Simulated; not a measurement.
# C2H6ClHfIO2 at 11 levels of theory: results, times and hardware

C2H6ClHfIO2 (SMILES C[O][Hf]([Cl])([I])[O]C) has 13 atoms, and is taken here as neutral and with spin multiplicity 1. A run at the CCSD(T)/def2-TZVPP level (356 basis functions) finished in 12 s, on one NVIDIA H100 GPU and 2 threads of an AMD EPYC 7R13 (Zen 3). Every run below took under a minute.

Neighbour distances include: Hf–I 2.74 Å, Hf–Cl 2.36 Å, Hf–O 1.89 Å, C–O 1.39 Å. Single points, run with an electronic-structure code. Settings: core potential. Hardware for each run: one NVIDIA H100 GPU and 2 threads of an AMD EPYC 7R13 (Zen 3).

| Method | Basis | Energy (hartree) | Correlation energy (hartree) | HOMO–LUMO gap (eV) | Dipole (D) | Wall time | Notes |
| --- | --- | --- | --- | --- | --- | --- | --- |
| LDA | def2-TZVPP (356 functions) | −1032.75613 | – | 4.59 | – | 2.3 s |  |
| revPBE-D4 | def2-TZVPP (356 functions) | −1036.54803 | – | 4.70 | – | 2.3 s |  |
| B97M-V | def2-TZVPP (356 functions) | −1036.42449 | – | 5.18 | – | 3.3 s |  |
| r²SCAN-D4 | def2-TZVPP (356 functions) | −1036.58726 | – | 5.16 | 4.12 | 3.5 s | also forces |
| HSE06-D4 | def2-TZVPP (356 functions) | −1036.17103 | – | 5.84 | – | 2.6 s |  |
| PBE0-D4 | def2-TZVPP (356 functions) | −1036.19345 | – | 6.60 | – | 3.1 s |  |
| r²SCAN0-D4 | def2-TZVPP (356 functions) | −1036.48374 | – | 6.92 | – | 2.7 s |  |
| B2PLYP | def2-TZVPP (356 functions) | −1036.02897 | – | – | – | 2.9 s | 13 frozen orbitals |
| MP2 | def2-QZVPP (641 functions) | −1035.15278 | −2.12248 | – | – | 4.1 s | 13 frozen orbitals |
| RPA@PBE | def2-TZVPP (356 functions) | −1035.59717 | −2.69149 | – | – | 3.7 s | 13 frozen orbitals |
| CCSD(T) | def2-TZVPP (356 functions) | −1034.89780 | −1.89290 | – | – | 12 s | 13 frozen orbitals |

No ratio to LDA/def2-TZVPP is drawn for the higher levels, because of different settings or a GPU on a shared host.

The CCSD(T)/def2-TZVPP run was launched with `dft run in.yaml --threads 2 --pin off --events-out ev --progress --plain --max-ram 20480MiB --backend cuda --devices 0, --max-vram 18GiB`.

Times are wall-clock times, each measured once on a shared host, where other jobs can slow it. Other jobs may have used the GPU too. The times of the program are those of a development build of December 2026. Unless noted, its times include a search for a lower state from other starts. Results belong to these settings; their convergence is not shown here.
